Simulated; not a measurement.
# How long does r²SCAN take for C5H9GeN?

C5H9GeN (SMILES Cn1cc[c]([GeH3])c1) has 16 atoms, and is taken here as neutral and with spin multiplicity 1. A run at the r²SCAN-D4/def2-SVP level (161 basis functions) took 11 s, on 2 threads of an AMD EPYC (Zen 3). Every run below took under a minute.

Neighbour distances include: Ge–C 1.93 Å, C–N 1.35 to 1.43 Å, C–C 1.37 to 1.42 Å, Ge–H 1.49 to 1.50 Å. Single points, run with an electronic-structure code. Hardware for each run: 2 threads of an AMD EPYC (Zen 3).
- r²SCAN-D4 (def2-SVP, 161 functions; no search from other starts): 11 s; energy −2327.08434 hartree, HOMO–LUMO gap 5.42 eV
- HF (STO-3G, 57 functions): 1.3 s; energy −2297.75759 hartree

No ratio is drawn from the two times, since the runs differ in settings.

The r²SCAN-D4/def2-SVP run was launched with `dft run input.yaml --threads 2 --pin off --max-ram 5220MiB --events-out events.jsonl --progress --plain --runs-dir runs`.

Each time is the wall time of a single run on a shared host, where other jobs can slow it. The program was a development build of December 2026, and later builds may differ in speed. Unless noted, its times include a search for a lower state from other starts. The results hold for the settings shown, and need not be converged.
